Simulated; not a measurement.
# Timings for CHFLiSi: r²SCAN, CCSD(T) and more

CHFLiSi (SMILES F[Si+]1[Li-][CH]1) has 5 atoms, and is taken here as neutral and with spin multiplicity 2. A run at the CCSD(T)/def2-TZVP level (119 basis functions) needed 69 s, on 1 thread of an Arm Neoverse V1. Every run below took under five minutes.

Neighbour distances include: Si–F 1.64 Å, Si–C 1.75 Å, Li–Si 2.60 Å, Li–C 2.07 Å. Single points, run with an electronic-structure code. Settings: unrestricted. Hardware for each run: 1 thread of an Arm Neoverse V1.

| Method | Basis | Energy (hartree) | Correlation energy (hartree) | Dipole (D) | Wall time | Notes |
| --- | --- | --- | --- | --- | --- | --- |
| PBE0 | def2-TZVPD (146 functions) | −435.30332 | – | 6.70 | 9.9 s | also forces |
| CCSD(T) | def2-TZVP (119 functions) | −434.88222 | −0.57881 | – | 69 s | 7 frozen orbitals |

No cost ratio is given, since the runs differ in settings. ⟨S²⟩ of the unrestricted determinant reaches 0.91, against 0.75 for a pure spin state.

Another geometry was used too. Neighbour distances include: Si–F 1.67 Å, Si–C 1.79 Å, Li–Si 2.61 Å, Li–C 1.95 Å. Single point, run with an electronic-structure code. Settings: def2-SVP (60 functions); unrestricted; no search from other starts. r²SCAN-D4 took 3.9 s on 1 thread of an Arm Neoverse V1. Result: energy −435.20271 hartree.

The CCSD(T)/def2-TZVP run was launched with `dft run input.yaml --threads 1 --pin off --max-ram 2610MiB --events-out events.jsonl --progress --plain --runs-dir runs`.

Each time is the wall time of a single run on a shared host, where other jobs can slow it. The program was a development build of December 2026, and later builds may differ in speed. Unless noted, its times include a search for a lower state from other starts. The results hold for the settings shown, and need not be converged.
